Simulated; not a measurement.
# HfSi4: results and run times by method

HfSi4 has 5 atoms, and is taken here with a charge of −1 and with spin multiplicity 2. A run at the PBE0-D4/def2-TZVPD level (215 basis functions) needed 24 s, on 4 threads of an Arm Neoverse V2. Every run below took under a minute.

Neighbour distances: Hf–Si 2.60 Å, Si–Si 2.36 to 2.65 Å. Single points, run with an electronic-structure code. Settings: def2-TZVPD (215 functions); unrestricted; no search from other starts; core potential. Each run used 4 threads of an Arm Neoverse V2.

| Method | Energy (hartree) | Wall time | Notes |
| --- | --- | --- | --- |
| PBE-D4 | −1205.46370 | 6.5 s | started from an earlier run |
| r²SCAN-D4 | −1205.91564 | 41 s | started from an earlier run |
| PBE0-D4 | −1205.50994 | 24 s |  |

No ratio to PBE-D4 is drawn for r²SCAN-D4 or PBE0-D4, because of different settings or a start from an earlier run. The highest filled level lies above zero in at least one run, where the extra charge is then held only by the finite basis.

The PBE0-D4 run was launched with `dft run in.yaml --threads 4 --pin off --events-out ev --progress --plain --max-ram 4787MiB`.

Each time is the wall time of a single run on a shared host, where other jobs can slow it. The times of the program are those of a development build of December 2026. The results hold for the settings shown, and need not be converged.
